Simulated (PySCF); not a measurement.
# What ωB97X and PBE0 cost for C3H6B

C3H6B (SMILES BC(=[CH-])C) has 10 atoms, and is taken here with a charge of −1 and with spin multiplicity 1. A TDDFT calculation at the PBE0/def2-SVPD level (128 basis functions) took 5.9 s in PySCF, on 1 thread of an Arm Neoverse V1. Every run below took under ten seconds.

Neighbour distances: C–C 1.39 to 1.52 Å, B–C 1.51 Å, C–H 1.10 to 1.12 Å, B–H 1.22 to 1.24 Å. TDDFT calculation with polarisability, run with PySCF 2.14.0 (with in-house routines). Settings: def2-SVPD (128 functions); density fitting. PBE0 (6 singlets) took 5.9 s on 1 thread of an Arm Neoverse V1. Result: lowest singlet excitation 1.77 eV, HOMO–LUMO gap 3.26 eV.

The geometry is the same as above. Single point, run with PySCF 2.14.0 (with in-house routines). Settings: ma-def2-TZVP (176 functions); density fitting. ωB97X-D3(BJ) took 5.6 s on 1 thread of an Arm Neoverse V1. Result: energy −142.82926 hartree, HOMO–LUMO gap 5.84 eV.

Each time is the wall time of a single run on a host shared with other jobs, which makes it rough. Results belong to these settings; their convergence is not shown here.
